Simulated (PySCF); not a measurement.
How long does PBE0 take for C5H5F2NO2?

C5H5F2NO2 (SMILES N#CC1(OC(F)F)CCO1) has 15 atoms, and is taken here as neutral and with spin multiplicity 1. An NMR calculation at the PBE0/pcSseg-1 level (195 basis functions) needed 23 s in PySCF, on 1 thread of an Intel Xeon 6975P-C (Granite Rapids). Every run below took under a minute.

Neighbour distances include: C–F 1.34 to 1.35 Å, C–O 1.36 to 1.44 Å, C–N 1.14 Å, C–C 1.46 to 1.54 Å. NMR calculations, computed with PySCF 2.14.0 (with in-house routines). Settings: density fitting. Each one ran with 1 thread of an Intel Xeon 6975P-C (Granite Rapids).

Method    Basis                     Mean C shielding (ppm)  Mean H shielding (ppm)  HOMO–LUMO gap (eV)  Wall time  Notes
PBE0      pcSseg-1 (195 functions)  98.5                    27.19                   8.61                23 s       also field gradients
mPW1PW91  3-21G (100 functions)     128.4                   28.42                   8.59                7.1 s

No ratio is drawn from the two times, since the runs differ in settings.

Times are wall-clock times, each measured once on a shared host, where other jobs can slow it. Results belong to these settings; their convergence is not shown here.
